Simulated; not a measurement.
# What HF and r²SCAN cost for Ge2SiH3Cl

Ge2SiH3Cl (SMILES [SiH2]=[Ge]([Cl])[GeH]) has 7 atoms, and is taken here as neutral and with spin multiplicity 1. A run at the r²SCAN-D4/def2-SVP level (115 basis functions) finished in 1.4 s, on 2 threads of an Intel Xeon 6975P-C (Granite Rapids). Every run below took under ten seconds.

Neighbour distances include: Ge–Ge 2.56 Å, Ge–Cl 2.23 Å, Ge–Si 2.33 Å, Ge–H 1.64 Å. Single points, computed with an electronic-structure code. Hardware for each run: 2 threads of an Intel Xeon 6975P-C (Granite Rapids).

| Method | Basis | Energy (hartree) | HOMO–LUMO gap (eV) | Wall time | Notes |
| --- | --- | --- | --- | --- | --- |
| r²SCAN-D4 | def2-SVP (115 functions) | −4904.66382 | 1.13 | 1.4 s | no search from other starts |
| HF | STO-3G (57 functions) | −4845.36429 | – | 0.34 s |  |

No cost ratio is given, since the runs differ in settings.

The r²SCAN-D4/def2-SVP run was launched with `dft run input.yaml --threads 2 --pin off --max-ram 4350MiB --events-out events.jsonl --progress --plain --runs-dir runs`.

Times are wall-clock times, each measured once on a shared host, where other jobs can slow it. The program was a development build of December 2026, and later builds may differ in speed. Unless noted, its times include a search for a lower state from other starts. The results hold for the settings shown, and need not be converged.
